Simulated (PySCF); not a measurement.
# How long does B3LYP take for C3H6O3?

C3H6O3 (SMILES CC(O)C(=O)O) has 12 atoms, and is taken here as neutral and with spin multiplicity 1. An NMR calculation at the B3LYP/pcSseg-1 level (132 basis functions) needed 15 s in PySCF, on 1 thread of an Intel Xeon at 2.3 GHz. Every run below took under a minute.

Neighbour distances: C–O 1.20 to 1.40 Å, C–C 1.52 to 1.54 Å, O–H 0.97 Å, C–H 1.09 to 1.10 Å. NMR calculations, computed with PySCF 2.14.0 (with in-house routines). Settings: pcSseg-1 (132 functions); density fitting. Each one ran with 1 thread of an Intel Xeon at 2.3 GHz.
- PBE: 22 s; mean C shielding 89.3 ppm, mean H shielding 28.78 ppm, HOMO–LUMO gap 5.11 eV
- B3LYP: 15 s; mean C shielding 87.5 ppm, mean H shielding 28.92 ppm, HOMO–LUMO gap 7.42 eV
- PBE0 (also fields on a grid): 20 s; mean C shielding 93.9 ppm, mean H shielding 28.81 ppm, HOMO–LUMO gap 7.99 eV

With matching settings and hardware, B3LYP took about 0.68 times as long as PBE. A ratio under one can come from fewer iterations or a quieter host. No ratio to PBE is drawn for PBE0, since the runs differ in settings.

Times are wall-clock times, each measured once on a host shared with other jobs, which makes it rough. The results hold for the settings shown, and need not be converged.
